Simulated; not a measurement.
# How long does HSE06 take for LiAlTe2?

The system is a crystal of composition LiAlTe2. A run at the HSE06 level (4 atoms, 4×4×4 k mesh) needed 66 s, on 2 threads of an Arm Neoverse N1. Every run below took under five minutes.

Cell: 4 atoms, space group P4/mmm, edges of 4.061, 4.061 and 5.731 Å, angles of 90°, 23.63 Å³ per atom. Single points with forces and stress, computed with an electronic-structure code. Settings: no spin polarisation.

| Method | Basis | k mesh | Gap (eV) | Pressure (GPa) | Wall time | Hardware | Notes |
| --- | --- | --- | --- | --- | --- | --- | --- |
| PBE | PAW, 420 eV | 6×6×4 | none | 0.4 | 9.0 s | 2 threads, Arm Neoverse N1 | also bands on a path |
| r²SCAN | PAW, 500 eV | 4×4×4 | none | 0.1 | 2.8 s | 4 threads, Intel Xeon Platinum 8375C (Ice Lake) | also fields on a grid |
| HSE06 | PAW, 420 eV | 4×4×4 | none | −0.9 | 66 s | 2 threads, Arm Neoverse N1 |  |

No ratio to PBE is drawn for r²SCAN or HSE06, since the runs differ in hardware or settings.

Starting cell: 4 atoms, space group P4/mmm, edges of 4.074, 4.074 and 5.746 Å, angles of 90°, 23.84 Å³ per atom. Relaxation of cell and atoms, run with an electronic-structure code. Further output: fields on a grid. Settings: plane waves to 500 eV with PAW; a 6×6×4 k mesh; no spin polarisation. r²SCAN took 38 s on 2 threads of an Arm Neoverse N1. Result: relaxed volume 23.63 Å³/atom, no gap.

The HSE06 run was launched with `dft run input.yaml --threads 2 --pin off --max-ram 2211MiB --backend cpu --events-out ev --progress --plain --runs-dir out`.

Each time is the wall time of a single run on a host shared with other jobs, which makes it rough. The program was a development build of December 2026, and later builds may differ in speed. Results belong to these settings; their convergence is not shown here.
